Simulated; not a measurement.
# The cost of calculations on ZrO3

ZrO3 has 4 atoms, and is taken here as neutral and with spin multiplicity 1. A run at the CCSDT(Q)/def2-SVP level (73 basis functions) took 85 s, on one NVIDIA H100 GPU and 2 threads of an AMD EPYC 7R13 (Zen 3). Every run below took under five minutes.

Neighbour distances: Zr–O 1.88 Å. Single points, computed with an electronic-structure code. Settings: def2-SVP (73 functions); unrestricted; core potential.

| Method | Energy (hartree) | Correlation energy (hartree) | Dipole (D) | Wall time | Hardware | Notes |
| --- | --- | --- | --- | --- | --- | --- |
| PBE | −272.31724 | – | – | 60 s | 1 thread, AMD EPYC 7R13 (Zen 3) |  |
| r²SCAN | −272.43172 | – | 6.60 | 1.7 min | 1 thread, AMD EPYC 7R13 (Zen 3) | also forces |
| HF | −270.89980 | – | – | 21 s | 1 thread, AMD EPYC 7R13 (Zen 3) |  |
| B3LYP | −272.51918 | – | – | 35 s | 1 thread, AMD EPYC 7R13 (Zen 3) |  |
| PBE0 | −272.24801 | – | 6.79 | 31 s | 1 thread, AMD EPYC 7R13 (Zen 3) | also forces |
| ωB97M-V | −272.34000 | – | 7.07 | 3.4 min | 1 thread, AMD EPYC 7R13 (Zen 3) | also forces |
| PBE-QIDH | −271.98816 | – | – | 31 s | 1 thread, AMD EPYC 7R13 (Zen 3) | 7 frozen orbitals |
| RPA@PBE | −271.78528 | −1.03778 | – | 56 s | 1 thread, AMD EPYC 7R13 (Zen 3) | 7 frozen orbitals |
| CCSDT(Q) | −271.55255 | −0.65274 | – | 85 s | 1 × NVIDIA H100 + 2 threads, AMD EPYC 7R13 (Zen 3) | 7 frozen orbitals |

No ratio to PBE is drawn for the higher levels, because of different hardware or settings or searches for a lower state. ⟨S²⟩ of the unrestricted determinant reaches 1.40, against 0.00 for a pure spin state. The T1 diagnostic reaches 0.082, so coupled cluster is less dependable here than usual.

The CCSDT(Q) run was launched with `dft run in.yaml --threads 2 --pin off --events-out ev --progress --plain --max-ram 24576MiB --backend cuda --devices 0, --max-vram 18GiB`.

Each time is the wall time of a single run on a host shared with other jobs, which makes it rough. Other jobs may have used the GPU too. The program was a development build of December 2026, and later builds may differ in speed. Unless noted, its times include a search for a lower state from other starts. Results belong to these settings; their convergence is not shown here.
